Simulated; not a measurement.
# How long does r²SCAN take for Ta2Se?

The system is a crystal of composition Ta2Se. A relaxation of cell and atoms at the r²SCAN level (3 atoms, 18×18×18 k mesh) finished in 7.1 min, on 1 thread of an Arm Neoverse V1. Every run below took under ten minutes.

Starting cell: 3 atoms, space group I4/mmm, edges of 5.122 Å, angles of 141.1°, 141.1° and 56.1°, 17.49 Å³ per atom. Relaxation of cell and atoms, computed with an electronic-structure code. Settings: plane waves to 500 eV with PAW; an 18×18×18 k mesh; no spin polarisation. r²SCAN took 7.1 min on 1 thread of an Arm Neoverse V1. Result: relaxed volume 17.53 Å³/atom, no gap.

Starting cell: 3 atoms, space group I4/mmm, edges of 5.060 Å, angles of 138.3°, 138.3° and 60.4°, 18.90 Å³ per atom. Relaxation of cell and atoms, computed with an electronic-structure code. Settings: plane waves to 420 eV with PAW; an 8×8×8 k mesh; no spin polarisation. PBE took 67 s on 1 thread of an Arm Neoverse N1. Result: relaxed volume 17.83 Å³/atom, no gap.

The r²SCAN run was launched with `dft run input.yaml --threads 1 --pin off --max-ram 2560MiB --backend cpu --events-out ev --progress --plain --runs-dir out`.

Times are wall-clock times, each measured once on a shared host, where other jobs can slow it. The times of the program are those of a development build of December 2026. The results hold for the settings shown, and need not be converged.
